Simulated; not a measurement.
# The cost of calculations on CH4BInOSi

CH4BInOSi has 9 atoms, and is taken here as neutral and with spin multiplicity 1. A run at the CCSD(T)/def2-TZVPP level (241 basis functions) needed 44 s, on 4 threads of an AMD EPYC 9R45 (Zen 5). Every run below took under a minute.

Neighbour distances include: In–B 2.07 Å, B–Si 1.97 Å, C–O 1.16 Å, B–C 1.43 Å. Single points, computed with an electronic-structure code. Settings: core potential. Each one ran with 4 threads of an AMD EPYC 9R45 (Zen 5).

| Method | Basis | Energy (hartree) | Correlation energy (hartree) | HOMO–LUMO gap (eV) | Dipole (D) | Wall time | Notes |
| --- | --- | --- | --- | --- | --- | --- | --- |
| LDA | def2-TZVPP (241 functions) | −617.58148 | – | 1.78 | – | 0.55 s |  |
| BLYP-D4 | def2-TZVPP (241 functions) | −620.18194 | – | 1.78 | – | 0.80 s |  |
| B97M-V | def2-TZVPP (241 functions) | −620.16440 | – | 1.99 | – | 2.6 s |  |
| r²SCAN-D4 | def2-TZVPP (241 functions) | −620.21431 | – | 2.23 | 3.69 | 1.6 s | also forces |
| HSE06-D4 | def2-TZVPP (241 functions) | −619.94594 | – | 2.63 | – | 1.3 s |  |
| PBE0-D4 | def2-TZVPP (241 functions) | −619.96105 | – | 3.37 | – | 1.1 s |  |
| r²SCAN0-D4 | def2-TZVPP (241 functions) | −620.15057 | – | 3.61 | – | 1.7 s |  |
| B2PLYP | def2-TZVPP (241 functions) | −619.79704 | – | – | – | 2.5 s | 12 frozen orbitals |
| MP2 | def2-QZVPP (443 functions) | −619.04401 | −1.13055 | – | – | 8.0 s | 12 frozen orbitals |
| RPA@PBE | def2-TZVPP (241 functions) | −619.24371 | −1.41846 | – | – | 2.5 s | 12 frozen orbitals |
| CCSD(T) | def2-TZVPP (241 functions) | −618.85700 | −0.95971 | – | – | 44 s | 12 frozen orbitals |

On like hardware and at like settings, B2PLYP/def2-TZVPP took about as long as B97M-V/def2-TZVPP, RPA@PBE/def2-TZVPP about as long and CCSD(T)/def2-TZVPP about 17 times as long. No ratio to B97M-V/def2-TZVPP is drawn for MP2/def2-QZVPP, since the runs differ in settings.

The CCSD(T)/def2-TZVPP run was launched with `dft run in.yaml --threads 4 --pin off --events-out ev --progress --plain --max-ram 10444MiB`.

Each time is the wall time of a single run on a shared host, where other jobs can slow it. The times of the program are those of a development build of December 2026. Unless noted, its times include a search for a lower state from other starts. The results hold for the settings shown, and need not be converged.
